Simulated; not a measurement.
C5H4Cl4: results and run times by method

C5H4Cl4 (SMILES C=C(Cl)C(=C)C(Cl)(Cl)Cl) has 13 atoms, and is taken here as neutral and with spin multiplicity 1. A run at the CCSD(T)/def2-SVP level (162 basis functions) needed 56 s, on 4 threads of an Arm Neoverse V1. Every run below took under a minute.

Neighbour distances: C–Cl 1.75 to 1.80 Å, C–C 1.34 to 1.52 Å, C–H 1.09 Å. Single points, computed with an electronic-structure code. Each run used 4 threads of an Arm Neoverse V1.

Method   Basis                       Energy (hartree)  Correlation energy (hartree)  Wall time  Notes
MP2      def2-TZVPP (379 functions)  −2031.27343       −1.57263                      23 s       25 frozen orbitals
CCSD(T)  def2-SVP (162 functions)    −2030.18541       −1.33183                      56 s       25 frozen orbitals

No ratio is drawn from the two times, since the runs differ in settings.

Another geometry was used too. Neighbour distances: C–Cl 1.73 to 1.79 Å, C–C 1.32 to 1.50 Å, C–H 1.07 to 1.08 Å. Single point, computed with an electronic-structure code. Settings: def2-SVP (162 functions); no search from other starts. r²SCAN-D4 took 2.9 s on 4 threads of an Arm Neoverse V1. Result: energy −2032.72832 hartree.

The CCSD(T)/def2-SVP run was launched with:
    dft run input.yaml --threads 4 --pin off --max-ram 7830MiB --events-out events.jsonl --progress --plain --runs-dir runs

Each time is the wall time of a single run on a host shared with other jobs, which makes it rough. The times of the program are those of a development build of December 2026. Unless noted, its times include a search for a lower state from other starts. The results hold for the settings shown, and need not be converged.
